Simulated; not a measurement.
# Timings for Li16Nb15WO48: PBE, HSE06 and more

The system is a supercell of composition Li16Nb15WO48. A run at the HSE06 level (80 atoms, 1×1×1 k mesh) took 52 s, on one NVIDIA H100 GPU and 4 threads of an AMD EPYC 7R13 (Zen 3), building on an earlier run. Every run below took under a minute.

Cell: 80 atoms, edges of 11.101 Å, angles of 55.7°, 10.90 Å³ per atom. Single points with forces, computed with an electronic-structure code. Settings: a 1×1×1 k mesh; spin-polarised; total moment held. Hardware for each run: one NVIDIA H100 GPU and 4 threads of an AMD EPYC 7R13 (Zen 3).

| Method | Basis | Gap (eV) | Largest force (eV/Å) | Net moment (μB) | Wall time | Notes |
| --- | --- | --- | --- | --- | --- | --- |
| PBE | PAW (an earlier set), 420 eV | 0.25 | 0.024 | 1.00 | 4.0 s | started from an earlier run |
| r²SCAN | PAW (an earlier set), 500 eV | 0.41 | 0.320 | 1.00 | 14 s |  |
| HSE06 | PAW (an earlier set), 420 eV | 0.85 | 0.566 | 1.00 | 52 s | started from an earlier run; also populations, field gradients and analysis of states |

No ratio to PBE is drawn for r²SCAN or HSE06, since the runs differ in settings. The gap is 0.60 eV wider with HSE06 than with PBE. At one k point in this cell, the results of HSE06 may be off.

Each time is the wall time of a single run on a shared host, where other jobs can slow it. Other jobs may have used the GPU too. The times of the program are those of a development build of December 2026. With spin, its times can include a search for a lower state. Gaps lie between the cell's highest filled and lowest empty level on the k mesh. The 1×1×1 mesh is coarse, and a denser one would cost more. Results belong to these settings; their convergence is not shown here.
